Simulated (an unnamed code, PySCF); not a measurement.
# How long does CCSD(T) take for C3H8F2Si?

C3H8F2Si (SMILES CC(F)C[SiH2]F) has 14 atoms, and is taken here as neutral and with spin multiplicity 1. A run at the CCSD(T)/def2-SVP level (128 basis functions) finished in 39 s in the unnamed code, on 2 threads of an Intel Xeon at 2.7 GHz.

Neighbour distances include: Si–F 1.63 Å, Si–C 1.87 Å, C–F 1.39 Å, C–C 1.51 to 1.52 Å. Single points, computed with the unnamed code. Each run used 2 threads of an Intel Xeon at 2.7 GHz.

| Method | Basis | Energy (hartree) | Correlation energy (hartree) | Wall time | Notes |
| --- | --- | --- | --- | --- | --- |
| MP2 | def2-TZVPP (309 functions) | −607.43359 | −1.14296 | 17 s | 10 frozen orbitals |
| CCSD(T) | def2-SVP (128 functions) | −606.77387 | −0.97481 | 39 s | 10 frozen orbitals |

No ratio is drawn from the two times, since the runs differ in settings.

Another geometry was used too. Neighbour distances include: Si–F 1.61 Å, Si–C 1.90 Å, C–F 1.39 Å, C–C 1.52 Å. NMR calculation with field gradients, computed with PySCF 2.14.0 (with in-house routines). Settings: pcSseg-1 (149 functions); density fitting; PBE0. Result: mean C shielding 137.9 ppm, mean H shielding 28.89 ppm, HOMO–LUMO gap 9.29 eV.

Neighbour distances include: Si–F 1.61 Å, Si–C 1.90 Å, C–F 1.39 Å, C–C 1.52 Å. Single point, run with the unnamed code. Settings: def2-SVP (128 functions); no search from other starts. r²SCAN-D4 took 3.3 s on 2 threads of an Intel Xeon at 2.7 GHz. Result: energy −607.85030 hartree.

The CCSD(T)/def2-SVP run was launched with `dft run input.yaml --threads 2 --pin off --max-ram 4350MiB --events-out events.jsonl --progress --plain --runs-dir runs`.

Times are wall-clock times, each measured once on a host shared with other jobs, which makes it rough. The times of the unnamed code are those of a development build of December 2026. Unless noted, its times include a search for a lower state from other starts. Results belong to these settings; their convergence is not shown here.
